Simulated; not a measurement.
# C4H9F3OTi at 3 levels of theory: results, times and hardware

C4H9F3OTi has 18 atoms, and is taken here with a charge of −1 and with spin multiplicity 2. A run at the PBE0-D4/def2-SVP level (188 basis functions) took 24 s, on 4 threads of an Arm Neoverse V1. Every run below took under five minutes.

Neighbour distances include: Ti–F 1.75 Å, Ti–O 1.75 Å, C–O 1.44 Å, C–C 1.53 Å. Single points, run with an electronic-structure code. Settings: def2-SVP (188 functions); unrestricted; no search from other starts. Each one ran with 4 threads of an Arm Neoverse V1.
- PBE-D4 (started from an earlier run): 18 s; energy −1381.05462 hartree
- PBE0-D4: 24 s; energy −1381.08974 hartree
- ωB97X-V (started from an earlier run): 99 s; energy −1381.54155 hartree

No ratio to PBE-D4 is drawn for PBE0-D4 or ωB97X-V, because of different settings or a start from an earlier run. The highest filled level lies above zero in at least one run, where the extra charge is then held only by the finite basis.

The PBE0-D4 run was launched with `dft run in.yaml --threads 4 --pin off --events-out ev --progress --plain --max-ram 4787MiB`.

Times are wall-clock times, each measured once on a host shared with other jobs, which makes it rough. The times of the program are those of a development build of December 2026. The results hold for the settings shown, and need not be converged.
